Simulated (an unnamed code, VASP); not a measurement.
# Ge2P4Te: results and run times by method

The system is a crystal of composition Ge2P4Te. A relaxation of cell and atoms at the r²SCAN+rVV10 level (7 atoms, 6×6×4 k mesh) took 2.2 min in the unnamed code, on 4 threads of an Arm Neoverse V1.

Starting cell: 7 atoms, space group C2/m, edges of 6.071, 6.071 and 6.971 Å, angles of 92.6°, 92.6° and 35.2°, 21.12 Å³ per atom. Relaxation of cell and atoms, computed with the unnamed code. Settings: plane waves to 500 eV with PAW; a 6×6×4 k mesh; no spin polarisation. r²SCAN+rVV10 took 2.2 min on 4 threads of an Arm Neoverse V1. Result: relaxed volume 21.77 Å³/atom, no gap.

Starting cell: 7 atoms, space group P1, edges of 5.996, 6.022 and 6.974 Å, angles of 93.3°, 92.7° and 35.6°, 20.91 Å³ per atom. Relaxation of cell and atoms, computed with VASP 6.6.1. Settings: plane waves to 500 eV with PAW (Ge_d, P, Te); a 6×6×4 k mesh; no spin polarisation; PBEsol. Result: relaxed volume 21.11 Å³/atom, no gap.

The r²SCAN+rVV10 run was launched with `dft run input.yaml --threads 4 --pin off --max-ram 4608MiB --backend cpu --events-out ev --progress --plain --runs-dir out`.

Times are wall-clock times, each measured once on a shared host, where other jobs can slow it. The times of the unnamed code are those of a development build of December 2026. The results hold for the settings shown, and need not be converged.
